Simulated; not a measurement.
# The cost of calculations on BP2

BP2 has 3 atoms, and is taken here with a charge of −1 and with spin multiplicity 5, which need not be its ground state. A run at the CCSD(T)/def2-TZVPPD level (133 basis functions) finished in 6.0 s, on 4 threads of an Arm Neoverse V1, building on an earlier run.

Neighbour distances: B–P 1.88 Å. Single points, run with an electronic-structure code. Settings: unrestricted; no search from other starts; started from an earlier run. Each run used 4 threads of an Arm Neoverse V1.

| Method | Basis | Energy (hartree) | Correlation energy (hartree) | Wall time | Notes |
| --- | --- | --- | --- | --- | --- |
| PBE-D4 | def2-TZVPD (123 functions) | −707.12134 | – | 1.6 s |  |
| B97M-V | def2-TZVPD (123 functions) | −707.30404 | – | 11 s |  |
| r²SCAN-D4 | def2-TZVPD (123 functions) | −707.40655 | – | 5.5 s |  |
| HF | def2-TZVPD (123 functions) | −706.10694 | – | 1.2 s |  |
| BHLYP-D4 | def2-TZVPD (123 functions) | −707.45520 | – | 2.9 s |  |
| r²SCAN0-D4 | def2-TZVPD (123 functions) | −707.39600 | – | 6.0 s |  |
| ωB97X-V | def2-TZVPD (123 functions) | −707.33344 | – | 9.0 s |  |
| MP2 | def2-TZVPD (123 functions) | −706.40576 | −0.29882 | 0.75 s | 11 frozen orbitals |
| RPA@PBE | def2-TZVPD (123 functions) | −706.65365 | −0.58847 | 1.5 s | 11 frozen orbitals |
| CCSD(T) | def2-TZVPPD (133 functions) | −706.47797 | −0.37094 | 6.0 s | 11 frozen orbitals |

No ratio to PBE-D4/def2-TZVPD is drawn for the higher levels, because of different settings or a start from an earlier run. The highest filled level lies above zero in at least one run, where the extra charge is then held only by the finite basis. ⟨S²⟩ of the unrestricted determinant reaches 6.22, against 6.00 for a pure spin state.

The CCSD(T)/def2-TZVPPD run was launched with `dft run in.yaml --threads 4 --pin off --events-out ev --progress --plain --max-ram 3916MiB`.

Each time is the wall time of a single run on a shared host, where other jobs can slow it. The program was a development build of December 2026, and later builds may differ in speed. Results belong to these settings; their convergence is not shown here.
